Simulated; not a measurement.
# Hg6Se6 at 7 levels of theory: results, times and hardware

Hg6Se6 has 12 atoms, and is taken here as neutral and with spin multiplicity 1. A run at the RPA@PBE/def2-TZVP level (546 basis functions) finished in 9.0 s, on one NVIDIA H100 GPU and 2 threads of an AMD EPYC 7R13 (Zen 3), building on an earlier run. Every run below took under a minute.

Neighbour distances: Hg–Se 2.56 Å. No bond of normal length joins Hg3Se3 and Hg3Se3, which come within 3.28 Å. Single points, computed with an electronic-structure code. Settings: def2-TZVP (546 functions); no search from other starts; core potential; started from an earlier run. Each run used one NVIDIA H100 GPU and 2 threads of an AMD EPYC 7R13 (Zen 3).

| Method | Energy (hartree) | Correlation energy (hartree) | HOMO–LUMO gap (eV) | Wall time | Notes |
| --- | --- | --- | --- | --- | --- |
| PBE-D4 | −15328.76965 | – | 1.78 | 3.3 s | density fitting |
| r²SCAN-D4 | −15331.02629 | – | 2.14 | 6.0 s | density fitting; also forces |
| HF | −15314.52322 | – | 8.32 | 3.2 s | density fitting |
| PBE0-D4 | −15328.97964 | – | 3.45 | 6.5 s | density fitting; also forces |
| B2PLYP | −15327.21704 | – | – | 6.0 s | 54 frozen orbitals; density fitting |
| MP2 | −15318.89169 | −4.36790 | – | 10 s | 54 frozen orbitals |
| RPA@PBE | −15320.03853 | −5.79289 | – | 9.0 s | 54 frozen orbitals |

No ratio to PBE-D4 is drawn for the higher levels, because of different settings or a start from an earlier run.

The RPA@PBE run was launched with `dft run in.yaml --threads 2 --pin off --events-out ev --progress --plain --max-ram 20480MiB --backend cuda --devices 0, --max-vram 18GiB`.

Each time is the wall time of a single run on a shared host, where other jobs can slow it. Other jobs may have used the GPU too. The program was a development build of December 2026, and later builds may differ in speed. Results belong to these settings; their convergence is not shown here.
